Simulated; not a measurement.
# How long does B3LYP take for AlHCl3?

AlHCl3 has 5 atoms, and is taken here as neutral and with spin multiplicity 2. A geometry optimisation at the B3LYP/def2-SVP level (77 basis functions) needed 90 s, on 2 threads of an AMD EPYC 7R32 (Zen 2). Every run below took under five minutes.

Neighbour distances at the start: Al–Cl 2.10 Å, Al–H 1.56 Å. No bond of normal length joins AlHCl2 and Cl, which come within 2.56 Å. Geometry optimisation, run with an electronic-structure code. Settings: def2-SVP (77 functions); unrestricted. B3LYP took 90 s on 2 threads of an AMD EPYC 7R32 (Zen 2). Result: energy −1623.28728 hartree, dipole 2.14 D.

Neighbour distances at the start: Al–Cl 2.10 Å, Al–H 1.57 Å. No bond of normal length joins AlHCl2 and Cl, which come within 2.56 Å. Geometry optimisation, computed with an electronic-structure code. Settings: def2-SVP (77 functions); unrestricted. PBE took 67 s on 2 threads of an Arm Neoverse V2. Result: energy −1622.51722 hartree, dipole 3.95 D.

The B3LYP run was launched with `dft run input.yaml --threads 2 --pin off --max-ram 3072MiB --backend cpu --events-out ev --progress --plain --runs-dir out`.

Each time is the wall time of a single run on a shared host, where other jobs can slow it. The times of the program are those of a development build of December 2026. Unless noted, its times include a search for a lower state from other starts. The results hold for the settings shown, and need not be converged.
